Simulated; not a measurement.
# What r²SCAN and HSE06 cost for NaScCl4

The system is a periodic cell of composition NaScCl4. A run at the HSE06 level (24 atoms, 2×2×2 k mesh) needed 8.9 min, on 6 threads of an Intel Xeon Platinum 8375C (Ice Lake). Every run below took under ten minutes.

Cell: 24 atoms, space group Pbcn, edges of 6.205, 15.492 and 6.381 Å, angles of 90°, 25.56 Å³ per atom. Single points with forces, stress, DOS, Bader charges, populations and fields on a grid, run with an electronic-structure code. Settings: no spin polarisation. Each run used 6 threads of an Intel Xeon Platinum 8375C (Ice Lake).
- r²SCAN (plane waves to 500 eV with PAW (an earlier set); 6×2×6 mesh; also bands on a path): 2.7 min; gap 4.25 eV, pressure 0.0 GPa, largest force 0.008 eV/Å
- HSE06 (plane waves to 420 eV with PAW (an earlier set); 2×2×2 mesh; also bands on a path): 8.9 min; gap 5.34 eV, pressure 0.3 GPa, largest force 0.099 eV/Å
- PBE0 (plane waves to 420 eV with PAW (an earlier set); 2×2×2 mesh): 4.3 min; gap 6.11 eV, pressure 0.2 GPa, largest force 0.104 eV/Å

No ratio to r²SCAN is drawn for HSE06 or PBE0, since the runs differ in settings.

Starting cell: 24 atoms, space group Pbcn, edges of 6.188, 15.543 and 6.367 Å, angles of 90°, 25.52 Å³ per atom. Relaxation of cell and atoms, computed with an electronic-structure code. Settings: plane waves to 500 eV with PAW (an earlier set); a 4×2×4 k mesh; no spin polarisation. r²SCAN took 2.5 min on 6 threads of an Intel Xeon Platinum 8375C (Ice Lake). Result: relaxed volume 25.56 Å³/atom, gap 4.25 eV.

The HSE06 run was launched with `dft run input.yaml --threads 6 --pin off --max-ram 14336MiB --backend cpu --events-out ev --progress --plain --runs-dir out`.

Each time is the wall time of a single run on a shared host, where other jobs can slow it. The program was a development build of December 2026, and later builds may differ in speed. Gaps are read on the k mesh, which can miss the band edges. Results belong to these settings; their convergence is not shown here.
